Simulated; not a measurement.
# The cost of calculations on CH3AlFO

CH3AlFO (SMILES F.[CH2]1[O][Al]1) has 7 atoms, and is taken here as neutral and with spin multiplicity 2. A run at the r²SCAN-D4/def2-SVP level (75 basis functions) finished in 5.1 s, on 1 thread of an Intel Xeon at 2.5 GHz (Skylake/Cascade Lake).

Neighbour distances include: Al–O 1.72 Å, Al–C 2.00 Å, C–O 1.45 Å, F–H 0.98 Å. No bond of normal length joins CH2AlO and HF, which come within 1.50 Å. Single points, computed with an electronic-structure code. Settings: unrestricted. Each run used 1 thread of an Intel Xeon at 2.5 GHz (Skylake/Cascade Lake).

| Method | Basis | Energy (hartree) | Wall time | Notes |
| --- | --- | --- | --- | --- |
| r²SCAN-D4 | def2-SVP (75 functions) | −456.97361 | 5.1 s | no search from other starts |
| HF | STO-3G (27 functions) | −449.92820 | 0.92 s |  |

No cost ratio is given, since the runs differ in settings.

The r²SCAN-D4/def2-SVP run was launched with `dft run input.yaml --threads 1 --pin off --max-ram 2610MiB --events-out events.jsonl --progress --plain --runs-dir runs`.

Times are wall-clock times, each measured once on a shared host, where other jobs can slow it. The program was a development build of December 2026, and later builds may differ in speed. Unless noted, its times include a search for a lower state from other starts. Results belong to these settings; their convergence is not shown here.
